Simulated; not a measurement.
# Timings for WMo3C4: PBE and r²SCAN

The system is a crystal of composition WMo3C4. A relaxation of cell and atoms at the r²SCAN level (8 atoms, 10×10×8 k mesh) needed 8.7 min, on 1 thread of an Arm Neoverse V1. Every run below took under ten minutes.

Starting cell: 8 atoms, space group Cmm2, edges of 4.055, 4.055 and 5.043 Å, angles of 90°, 90° and 91.8°, 10.36 Å³ per atom. Relaxation of cell and atoms, run with an electronic-structure code. Settings: plane waves to 500 eV with PAW; a 10×10×8 k mesh; no spin polarisation. r²SCAN took 8.7 min on 1 thread of an Arm Neoverse V1. Result: relaxed volume 10.36 Å³/atom, no gap.

Starting cell: 8 atoms, space group Cmm2, edges of 4.065, 4.065 and 5.054 Å, angles of 90°, 90° and 91.8°, 10.43 Å³ per atom. Relaxation of cell and atoms, run with an electronic-structure code. Settings: plane waves to 420 eV with PAW; a 10×10×8 k mesh; no spin polarisation. PBE took 98 s on 1 thread of an Intel Xeon 6975P-C (Granite Rapids). Result: relaxed volume 10.43 Å³/atom, no gap.

The r²SCAN run was launched with `dft run input.yaml --threads 1 --pin off --max-ram 2560MiB --backend cpu --events-out ev --progress --plain --runs-dir out`.

Times are wall-clock times, each measured once on a shared host, where other jobs can slow it. The program was a development build of December 2026, and later builds may differ in speed. The results hold for the settings shown, and need not be converged.
